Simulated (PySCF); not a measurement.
# The cost of calculations on C7H12O

C7H12O has 20 atoms, and is taken here as neutral and with spin multiplicity 1. A TDDFT calculation at the PBE0/def2-SVPD level (259 basis functions) finished in 62 s in PySCF, on 1 thread of an Arm Neoverse V1. Every run below took under five minutes.

Neighbour distances: C–O 1.38 to 1.42 Å, C–C 1.53 to 1.85 Å, C–H 1.08 to 1.10 Å. TDDFT calculations with polarisability, run with PySCF 2.14.0 (with in-house routines). Settings: density fitting. Hardware for each run: 1 thread of an Arm Neoverse V1.
- OLYP (cc-pVDZ, 172 functions; 1 singlet; continuum solvent, chloroform): 21 s; lowest singlet excitation 6.86 eV, HOMO–LUMO gap 6.81 eV
- PBE0 (def2-SVPD, 259 functions; 6 singlets and 2 triplets; also fields on a grid): 62 s; lowest singlet excitation 7.04 eV, HOMO–LUMO gap 8.08 eV

No cost ratio is given, since the runs differ in settings.

Each time is the wall time of a single run on a host shared with other jobs, which makes it rough. Results belong to these settings; their convergence is not shown here.
